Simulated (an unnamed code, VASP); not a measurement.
# Timings for WNiO4: r²SCAN

The system is a crystal of composition WNiO4. A relaxation at fixed volume at the r²SCAN level (12 atoms, 6×4×6 k mesh) needed 4.8 min in the unnamed code, on 8 threads of an Intel Xeon at 2.1 GHz (Emerald Rapids).

Starting cell: 12 atoms, space group P2/c, edges of 4.611, 5.708 and 4.952 Å, angles of 90°, 10.86 Å³ per atom. Relaxation at fixed volume, run with the unnamed code. Further output: populations. Settings: plane waves to 500 eV with PAW; a 6×4×6 k mesh; spin-polarised. r²SCAN took 4.8 min on 8 threads of an Intel Xeon at 2.1 GHz (Emerald Rapids). Result: gap 1.77 eV, net moment 4.00 μB.

Another cell: 12 atoms, space group P2/c, edges of 4.681, 5.764 and 4.968 Å, angles of 90°, 90.1° and 90°, 11.17 Å³ per atom. Single point with forces, stress and populations, computed with VASP 6.6.1. Settings: plane waves to 600 eV with PAW (Ni, O, W_sv); a 3×3×3 k mesh; spin-polarised; PBE+U (U = 6.2 eV on Ni). Result: gap 3.07 eV, pressure −0.6 GPa, largest force 0.550 eV/Å.

The forces show that the atoms are well away from equilibrium.

The r²SCAN run was launched with `dft run input.yaml --threads 8 --pin off --max-ram 22528MiB --backend cpu --events-out ev --progress --plain --runs-dir out`.

Times are wall-clock times, each measured once on a shared host, where other jobs can slow it. The unnamed code was a development build of December 2026, and later builds may differ in speed. With spin, its times can include a search for a lower state. Gaps are read on the k mesh, which can miss the band edges. Results belong to these settings; their convergence is not shown here.
